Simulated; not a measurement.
# MnH2O2 at 2 levels of theory: results, times and hardware

The system is a periodic cell of composition MnH2O2. A run at the r²SCAN level (5 atoms, 12×12×8 k mesh) took 37 s, on 1 thread of an AMD EPYC 9R45 (Zen 5).

Cell: 5 atoms, edges of 3.351, 3.351 and 5.491 Å, angles of 107.7°, 107.7° and 60°, 10.00 Å³ per atom. Single points with forces, stress and populations, computed with an electronic-structure code. Settings: a 12×12×8 k mesh; spin-polarised. Hardware for each run: 1 thread of an AMD EPYC 9R45 (Zen 5).
- PBE (plane waves to 420 eV with PAW; also bands on a path, DOS, Bader charges and fields on a grid): 80 s; gap 0.27 eV, pressure 0.0 GPa, largest force 0.001 eV/Å, net moment 5.00 μB
- r²SCAN (plane waves to 500 eV with PAW): 37 s; gap 0.87 eV, pressure −3.2 GPa, largest force 0.434 eV/Å, net moment 5.00 μB

No cost ratio is given, since the runs differ in settings.

The r²SCAN run was launched with `dft run input.yaml --threads 1 --pin off --max-ram 2560MiB --backend cpu --events-out ev --progress --plain --runs-dir out`.

Times are wall-clock times, each measured once on a host shared with other jobs, which makes it rough. The program was a development build of December 2026, and later builds may differ in speed. With spin, its times can include a search for a lower state. Gaps are read on the k mesh, which can miss the band edges. Some runs may not have reached the lowest state. Results belong to these settings; their convergence is not shown here.
